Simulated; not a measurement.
# CHAlNNa at 3 levels of theory: results, times and hardware

CHAlNNa (SMILES [C-]#[N+][AlH][Na]) has 5 atoms, and is taken here as neutral and with spin multiplicity 1. A run at the CCSD(T)/def2-TZVPP level (150 basis functions) needed 61 s, on 1 thread of an Intel Xeon at 2.5 GHz (Skylake/Cascade Lake). Every run below took under five minutes.

Neighbour distances: Na–Al 2.72 Å, Al–N 1.83 Å, C–N 1.18 Å, Al–H 1.59 Å. Single points, computed with an electronic-structure code. Hardware for each run: 1 thread of an Intel Xeon at 2.5 GHz (Skylake/Cascade Lake).
- r²SCAN-D4 (def2-SVP, 66 functions; no search from other starts): 3.0 s; energy −497.83743 hartree
- HF (STO-3G, 29 functions): 0.46 s; energy −490.52663 hartree

No cost ratio is given, since the runs differ in settings.

Another geometry was used too. Neighbour distances: Na–Al 2.91 Å, Al–N 1.87 Å, C–N 1.18 Å, Al–H 1.61 Å. Single point, run with an electronic-structure code. Settings: def2-TZVPP (150 functions). CCSD(T) (8 frozen orbitals) took 61 s on 1 thread of an Intel Xeon at 2.5 GHz (Skylake/Cascade Lake). Result: energy −497.33716 hartree, correlation energy −0.61438 hartree.

The CCSD(T)/def2-TZVPP run was launched with `dft run input.yaml --threads 1 --pin off --max-ram 2610MiB --events-out events.jsonl --progress --plain --runs-dir runs`.

Each time is the wall time of a single run on a shared host, where other jobs can slow it. The program was a development build of December 2026, and later builds may differ in speed. Unless noted, its times include a search for a lower state from other starts. The results hold for the settings shown, and need not be converged.
